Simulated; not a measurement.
# How long does r²SCAN take for BNH3O2Cl?

BNH3O2Cl (SMILES NO.O=BCl) has 8 atoms, and is taken here as neutral and with spin multiplicity 1. A run at the r²SCAN-D4/def2-SVP level (89 basis functions) needed 1.1 s, on 1 thread of an Intel Xeon 6975P-C (Granite Rapids). Every run below took under ten seconds.

Neighbour distances include: B–Cl 1.64 Å, N–O 1.43 Å, B–O 1.20 Å, O–H 0.97 Å. No bond of normal length joins BOCl and NH3O, which come within 2.15 Å. Single points, run with an electronic-structure code. Hardware for each run: 1 thread of an Intel Xeon 6975P-C (Granite Rapids).

| Method | Basis | Energy (hartree) | HOMO–LUMO gap (eV) | Wall time | Notes |
| --- | --- | --- | --- | --- | --- |
| r²SCAN-D4 | def2-SVP (89 functions) | −691.60095 | 6.55 | 1.1 s | no search from other starts |
| HF | STO-3G (32 functions) | −682.13032 | – | 0.14 s |  |

No cost ratio is given, since the runs differ in settings.

The r²SCAN-D4/def2-SVP run was launched with `dft run input.yaml --threads 1 --pin off --max-ram 2610MiB --events-out events.jsonl --progress --plain --runs-dir runs`.

Each time is the wall time of a single run on a shared host, where other jobs can slow it. The program was a development build of December 2026, and later builds may differ in speed. Unless noted, its times include a search for a lower state from other starts. The results hold for the settings shown, and need not be converged.
